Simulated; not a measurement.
# What PBE and CCSD(T) cost for C5H12

C5H12 has 17 atoms, and is taken here with a charge of +1 and with spin multiplicity 2. A run at the CCSD(T)/def2-TZVPP level (323 basis functions) needed 37 s, on one NVIDIA H100 GPU and 2 threads of an AMD EPYC 7R13 (Zen 3).

Neighbour distances: C–C 1.52 Å, C–H 1.09 to 1.10 Å. Single points, computed with an electronic-structure code. Settings: unrestricted. Hardware for each run: one NVIDIA H100 GPU and 2 threads of an AMD EPYC 7R13 (Zen 3).

| Method | Basis | Energy (hartree) | Correlation energy (hartree) | Wall time | Notes |
| --- | --- | --- | --- | --- | --- |
| PBE-D4 | def2-TZVPP (323 functions) | −197.17775 | – | 8.5 s |  |
| r²SCAN-D4 | def2-TZVPP (323 functions) | −197.32691 | – | 8.5 s |  |
| B3LYP-D4 | def2-TZVPP (323 functions) | −197.47317 | – | 7.0 s |  |
| PBE0-D4 | def2-TZVPP (323 functions) | −197.20213 | – | 6.5 s |  |
| ωB97M-V | def2-TZVPP (323 functions) | −197.30357 | – | 11 s |  |
| B2PLYP | def2-TZVPP (323 functions) | −197.23713 | – | 8.5 s | 5 frozen orbitals |
| MP2 | def2-QZVPP (645 functions) | −196.94053 | −0.91660 | 19 s | 5 frozen orbitals |
| CCSD(T) | def2-TZVPP (323 functions) | −196.98110 | −0.96707 | 37 s | 5 frozen orbitals |

No ratio to PBE-D4/def2-TZVPP is drawn for the higher levels, because of different settings or searches for a lower state.

The CCSD(T)/def2-TZVPP run was launched with `dft run in.yaml --threads 2 --pin off --events-out ev --progress --plain --max-ram 32768MiB --backend cuda --devices 0, --max-vram 18GiB`.

Times are wall-clock times, each measured once on a shared host, where other jobs can slow it. Other jobs may have used the GPU too. The times of the program are those of a development build of December 2026. Unless noted, its times include a search for a lower state from other starts. Results belong to these settings; their convergence is not shown here.
